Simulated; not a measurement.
# The cost of calculations on GeSi7

The system is a crystal of composition GeSi7. A run at the r²SCAN level (16 atoms, 6×6×6 k mesh) took 2.8 min, on 1 thread of an Intel Xeon at 2.5 GHz (Skylake/Cascade Lake). Every run below took under five minutes.

Cell: 16 atoms, space group R-3m, edges of 7.780 Å, angles of 60°, 20.81 Å³ per atom. Single points with forces and stress, run with an electronic-structure code. Settings: no spin polarisation. Each one ran with 1 thread of an Intel Xeon at 2.5 GHz (Skylake/Cascade Lake).

| Method | Basis | k mesh | Gap (eV) | Pressure (GPa) | Largest force (eV/Å) | Wall time |
| --- | --- | --- | --- | --- | --- | --- |
| PBE | PAW, 420 eV | 3×3×3 | 0.54 | 0.0 | 0.006 | 19 s |
| r²SCAN | PAW, 500 eV | 6×6×6 | 0.73 | −1.6 | 0.076 | 2.8 min |

No cost ratio is given, since the runs differ in settings.

The r²SCAN run was launched with `dft run input.yaml --threads 1 --pin off --max-ram 2560MiB --backend cpu --events-out ev --progress --plain --runs-dir out`.

Each time is the wall time of a single run on a shared host, where other jobs can slow it. The times of the program are those of a development build of December 2026. Gaps are read on the k mesh, which can miss the band edges. Results belong to these settings; their convergence is not shown here.
